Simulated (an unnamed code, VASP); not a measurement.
# Rb2PdSe2: PBEsol and r²SCAN

The system is a crystal of composition Rb2PdSe2. A relaxation of cell and atoms at the r²SCAN+rVV10 level (5 atoms, 6×6×2 k mesh) needed 5.0 min in the unnamed code, on 2 threads of an Intel Xeon at 2.5 GHz (Skylake/Cascade Lake).

Starting cell: 5 atoms, space group P-3m1, edges of 4.282, 4.282 and 10.991 Å, angles of 90°, 90° and 120°, 34.90 Å³ per atom. Relaxation of cell and atoms, run with the unnamed code. Settings: plane waves to 500 eV with PAW; a 6×6×2 k mesh; no spin polarisation. r²SCAN+rVV10 took 5.0 min on 2 threads of an Intel Xeon at 2.5 GHz (Skylake/Cascade Lake). Result: relaxed volume 35.67 Å³/atom, no gap.

Another cell: 5 atoms, space group P-3m1, edges of 4.287, 4.287 and 10.970 Å, angles of 90°, 90° and 120°, 34.92 Å³ per atom. Single point with forces and stress, run with VASP 6.6.1. Settings: plane waves to 500 eV with PAW (Pd, Rb_sv, Se); a 6×6×4 k mesh; no spin polarisation; PBEsol with 1 MPI rank on an Intel Xeon. Result: no gap, pressure 0.0 GPa, largest force 0.015 eV/Å.

The r²SCAN+rVV10 run was launched with `dft run input.yaml --threads 2 --pin off --max-ram 2211MiB --backend cpu --events-out ev --progress --plain --runs-dir out`.

Each time is the wall time of a single run on a shared host, where other jobs can slow it. The unnamed code was a development build of December 2026, and later builds may differ in speed. The results hold for the settings shown, and need not be converged.
